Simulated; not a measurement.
# C4HF at 2 levels of theory: results, times and hardware

C4HF (SMILES [C]=CC#CF) has 6 atoms, and is taken here as neutral and with spin multiplicity 1. A run at the r²SCAN-D4/def2-SVP level (75 basis functions) took 0.86 s, on 2 threads of an Intel Xeon at 2.7 GHz. Every run below took under ten seconds.

Neighbour distances: C–F 1.28 Å, C–C 1.20 to 1.39 Å, C–H 1.13 Å. Single points, run with an electronic-structure code. Hardware for each run: 2 threads of an Intel Xeon at 2.7 GHz.

| Method | Basis | Energy (hartree) | Wall time | Notes |
| --- | --- | --- | --- | --- |
| r²SCAN-D4 | def2-SVP (75 functions) | −252.28269 | 0.86 s | no search from other starts |
| HF | STO-3G (26 functions) | −247.95050 | 0.12 s |  |

No ratio is drawn from the two times, since the runs differ in settings.

The r²SCAN-D4/def2-SVP run was launched with `dft run input.yaml --threads 2 --pin off --max-ram 4350MiB --events-out events.jsonl --progress --plain --runs-dir runs`.

Times are wall-clock times, each measured once on a shared host, where other jobs can slow it. The times of the program are those of a development build of December 2026. Unless noted, its times include a search for a lower state from other starts. The results hold for the settings shown, and need not be converged.
